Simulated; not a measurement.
# The cost of calculations on CH7KN2Si

CH7KN2Si has 12 atoms, and is taken here as neutral and with spin multiplicity 1. A run at the r²SCAN-D4/def2-SVP level (119 basis functions) finished in 2.5 s, on 2 threads of an Intel Xeon at 2.7 GHz. Every run below took under ten seconds.

Neighbour distances include: K–N 2.41 Å, K–C 3.34 Å, Si–N 1.71 Å, C–N 1.41 to 1.45 Å. Single points, run with an electronic-structure code. Each one ran with 2 threads of an Intel Xeon at 2.7 GHz.
- r²SCAN-D4 (def2-SVP, 119 functions; no search from other starts): 2.5 s; energy −1040.78982 hartree
- HF (STO-3G, 44 functions): 0.33 s; energy −1027.59364 hartree

No cost ratio is given, since the runs differ in settings.

The r²SCAN-D4/def2-SVP run was launched with `dft run input.yaml --threads 2 --pin off --max-ram 4350MiB --events-out events.jsonl --progress --plain --runs-dir runs`.

Each time is the wall time of a single run on a shared host, where other jobs can slow it. The program was a development build of December 2026, and later builds may differ in speed. Unless noted, its times include a search for a lower state from other starts. The results hold for the settings shown, and need not be converged.
